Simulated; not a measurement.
# The cost of calculations on CHMgO

CHMgO has 4 atoms, and is taken here as neutral and with spin multiplicity 2. A run at the CCSD(T)/def2-TZVPP level (108 basis functions) needed 21 s, on 2 threads of an Arm Neoverse V2.

Neighbour distances: Mg–C 2.23 Å, C–O 1.14 Å, Mg–H 1.71 Å. Single points, run with an electronic-structure code. Settings: def2-TZVPP (108 functions); unrestricted. Hardware for each run: 2 threads of an Arm Neoverse V2.
- PBE-D4: 1.8 s; energy −313.74497 hartree
- r²SCAN-D4: 3.4 s; energy −313.90723 hartree
- B3LYP-D4: 1.7 s; energy −314.02006 hartree
- PBE0-D4: 1.6 s; energy −313.75629 hartree
- ωB97M-V: 8.5 s; energy −313.94242 hartree
- CCSD(T) (3 frozen orbitals): 21 s; energy −313.51628 hartree, correlation energy −0.59547 hartree

No ratio to PBE-D4 is drawn for the higher levels, because of different settings or searches for a lower state.

The CCSD(T) run was launched with `dft run in.yaml --threads 2 --pin off --events-out ev --progress --plain --max-ram 4352MiB`.

Times are wall-clock times, each measured once on a host shared with other jobs, which makes it rough. The times of the program are those of a development build of December 2026. Unless noted, its times include a search for a lower state from other starts. The results hold for the settings shown, and need not be converged.
